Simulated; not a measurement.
# Timings for Al4BiSb3: PBE and r²SCAN

The system is a crystal of composition Al4BiSb3. A run at the r²SCAN level (8 atoms, 6×6×6 k mesh) needed 37 s, on 2 threads of an Arm Neoverse V2. Every run below took under a minute.

Cell: 8 atoms, space group R3m, edges of 14.586 Å, angles of 17.4°, 30.12 Å³ per atom. Single points with forces and stress, computed with an electronic-structure code. Settings: a 6×6×6 k mesh; no spin polarisation. Hardware for each run: 2 threads of an Arm Neoverse V2.
- PBE (plane waves to 420 eV with PAW; also bands on a path): 23 s; gap 0.80 eV, pressure 1.2 GPa, largest force 0.026 eV/Å
- r²SCAN (plane waves to 500 eV with PAW): 37 s; gap 1.25 eV, pressure 0.0 GPa, largest force 0.000 eV/Å

No ratio is drawn from the two times, since the runs differ in settings.

The r²SCAN run was launched with `dft run input.yaml --threads 2 --pin off --max-ram 3686MiB --backend cpu --events-out ev --progress --plain --runs-dir out`.

Each time is the wall time of a single run on a shared host, where other jobs can slow it. The program was a development build of December 2026, and later builds may differ in speed. Gaps are read on the k mesh, which can miss the band edges. Results belong to these settings; their convergence is not shown here.
